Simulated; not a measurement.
# LuTe at 3 levels of theory: results, times and hardware

The system is a crystal of composition LuTe. A run at the r²SCAN level (4 atoms, 8×8×6 k mesh) needed 35 s, on 2 threads of an Arm Neoverse V2. Every run below took under a minute.

Cell: 4 atoms, space group P6_3mc, edges of 4.251, 4.251 and 9.152 Å, angles of 90°, 90° and 120°, 35.81 Å³ per atom. Single points with forces, stress and populations, computed with an electronic-structure code. Settings: an 8×8×6 k mesh; no spin polarisation. Each run used 2 threads of an Arm Neoverse V2.

| Method | Basis | Gap (eV) | Pressure (GPa) | Largest force (eV/Å) | Wall time | Notes |
| --- | --- | --- | --- | --- | --- | --- |
| LDA | PAW, 420 eV | none | −3.5 | 0.139 | 17 s |  |
| PBEsol | PAW, 420 eV | none | −2.1 | 0.069 | 17 s |  |
| r²SCAN | PAW, 500 eV | none | −0.7 | 0.121 | 35 s | also fields on a grid |

No ratio to LDA is drawn for r²SCAN, since the runs differ in settings.

The r²SCAN run was launched with `dft run input.yaml --threads 2 --pin off --max-ram 2662MiB --backend cpu --events-out ev --progress --plain --runs-dir out`.

Times are wall-clock times, each measured once on a shared host, where other jobs can slow it. The times of the program are those of a development build of December 2026. The results hold for the settings shown, and need not be converged.
